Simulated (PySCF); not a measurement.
# How long does PBE0 take for C5H11O3?

C5H11O3 (SMILES CCOC([O-])C(C)O) has 19 atoms, and is taken here with a charge of −1 and with spin multiplicity 1. An NMR calculation at the PBE0/pcSseg-1 level (191 basis functions) took 19 s in PySCF, on 1 thread of an Intel Xeon 6975P-C (Granite Rapids). Every run below took under a minute.

Neighbour distances: C–O 1.31 to 1.48 Å, C–C 1.52 to 1.58 Å, O–H 1.02 Å, C–H 1.10 to 1.13 Å. NMR calculation, run with PySCF 2.14.0 (with in-house routines). Settings: pcSseg-1 (191 functions); density fitting. PBE0 took 19 s on 1 thread of an Intel Xeon 6975P-C (Granite Rapids). Result: mean C shielding 124.3 ppm, mean H shielding 28.79 ppm, HOMO–LUMO gap 6.66 eV.

The geometry is the same as above. Single point with fields on a grid, computed with PySCF 2.14.0 (with in-house routines). Settings: ma-def2-SVP (199 functions); density fitting. ωB97X-D3(BJ) took 15 s on 1 thread of an Intel Xeon 6975P-C (Granite Rapids). Result: energy −422.70777 hartree, HOMO–LUMO gap 8.92 eV.

Times are wall-clock times, each measured once on a shared host, where other jobs can slow it. The results hold for the settings shown, and need not be converged.
